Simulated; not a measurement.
# The cost of calculations on MgLa4

The system is a crystal of composition MgLa4. A relaxation of cell and atoms at the r²SCAN level (5 atoms, 12×12×12 k mesh) finished in 86 s, on 8 threads of an Arm Neoverse V1. Every run below took under five minutes.

Starting cell: 5 atoms, space group I4/mmm, edges of 12.259 Å, angles of 162.1°, 162.1° and 25.5°, 34.98 Å³ per atom. Relaxations of cell and atoms, run with an electronic-structure code. Settings: a 12×12×12 k mesh; no spin polarisation. Each one ran with 8 threads of an Arm Neoverse V1.
- PBE (plane waves to 420 eV with PAW; also fields on a grid): 79 s; relaxed volume 34.87 Å³/atom, no gap
- PBEsol (plane waves to 420 eV with PAW; also fields on a grid): 2.9 min; relaxed volume 32.16 Å³/atom, no gap
- r²SCAN (plane waves to 500 eV with PAW): 86 s; relaxed volume 35.04 Å³/atom, no gap

No ratio to PBE is drawn for r²SCAN, since the runs differ in settings.

The r²SCAN run was launched with `dft run input.yaml --threads 8 --pin off --max-ram 14336MiB --backend cpu --events-out ev --progress --plain --runs-dir out`.

Times are wall-clock times, each measured once on a shared host, where other jobs can slow it. The times of the program are those of a development build of December 2026. The results hold for the settings shown, and need not be converged.
